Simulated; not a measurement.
# CH3Cl3Si at 4 levels of theory: results, times and hardware

CH3Cl3Si (SMILES ClC[SiH](Cl)Cl) has 8 atoms, and is taken here as neutral and with spin multiplicity 1. A run at the CCSD(T)/def2-SVP level (101 basis functions) needed 2.8 s, on 2 threads of an AMD EPYC 9R45 (Zen 5). Every run below took under ten seconds.

Neighbour distances include: Si–Cl 2.08 to 2.09 Å, C–Cl 1.83 Å, Si–C 1.89 Å, Si–H 1.49 Å. Single points, run with an electronic-structure code. Each run used 2 threads of an AMD EPYC 9R45 (Zen 5).

| Method | Basis | Energy (hartree) | Correlation energy (hartree) | HOMO–LUMO gap (eV) | Dipole (D) | Wall time | Notes |
| --- | --- | --- | --- | --- | --- | --- | --- |
| PBE0 | def2-TZVPD (245 functions) | −1709.55940 | – | 7.82 | 1.31 | 5.1 s | also forces |
| MP2 | def2-TZVPP (241 functions) | −1708.07898 | −0.85553 | – | – | 3.3 s | 21 frozen orbitals |
| CCSD(T) | def2-SVP (101 functions) | −1707.30218 | −0.70489 | – | – | 2.8 s | 21 frozen orbitals |

No ratio to PBE0/def2-TZVPD is drawn for MP2/def2-TZVPP or CCSD(T)/def2-SVP, since the runs differ in settings.

Another geometry was used too. Neighbour distances include: Si–Cl 2.00 to 2.02 Å, C–Cl 1.79 Å, Si–C 1.92 Å, Si–H 1.45 Å. Single point, run with an electronic-structure code. Settings: def2-SVP (101 functions); no search from other starts. r²SCAN-D4 took 0.78 s on 2 threads of an AMD EPYC 9R45 (Zen 5). Result: energy −1709.41913 hartree.

The CCSD(T)/def2-SVP run was launched with `dft run input.yaml --threads 2 --pin off --max-ram 4350MiB --events-out events.jsonl --progress --plain --runs-dir runs`.

Each time is the wall time of a single run on a shared host, where other jobs can slow it. The program was a development build of December 2026, and later builds may differ in speed. Unless noted, its times include a search for a lower state from other starts. Results belong to these settings; their convergence is not shown here.
